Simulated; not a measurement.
# What PBE and CCSD(T) cost for MgSiH2ClF

MgSiH2ClF has 6 atoms, and is taken here as neutral and with spin multiplicity 1. A run at the CCSD(T)/def2-TZVPP level (175 basis functions) finished in 65 s, on 2 threads of an Arm Neoverse V1. Every run below took under five minutes.

Neighbour distances include: Mg–Cl 2.18 Å, Mg–Si 2.46 Å, Si–F 1.74 Å, Mg–F 2.13 Å. Single points, computed with an electronic-structure code. Settings: def2-TZVPP (175 functions). Hardware for each run: 2 threads of an Arm Neoverse V1.

| Method | Energy (hartree) | Correlation energy (hartree) | HOMO–LUMO gap (eV) | Wall time | Notes |
| --- | --- | --- | --- | --- | --- |
| PBE-D4 | −1050.44549 | – | – | 2.0 s |  |
| r²SCAN-D4 | −1050.88035 | – | – | 5.0 s |  |
| B3LYP-D4 | −1051.06984 | – | – | 2.6 s |  |
| PBE0-D4 | −1050.52948 | – | 5.44 | 2.8 s |  |
| ωB97M-V | −1050.92214 | – | – | 11 s |  |
| CCSD(T) | −1049.65834 | −0.82128 | – | 65 s | 12 frozen orbitals |

With matching settings and hardware, r²SCAN-D4 took about 2.4 times as long as PBE-D4, ωB97M-V about 5.1 times and CCSD(T) about 32 times.

The CCSD(T) run was launched with `dft run in.yaml --threads 2 --pin off --events-out ev --progress --plain --max-ram 4352MiB`.

Each time is the wall time of a single run on a host shared with other jobs, which makes it rough. The program was a development build of December 2026, and later builds may differ in speed. Unless noted, its times include a search for a lower state from other starts. The results hold for the settings shown, and need not be converged.
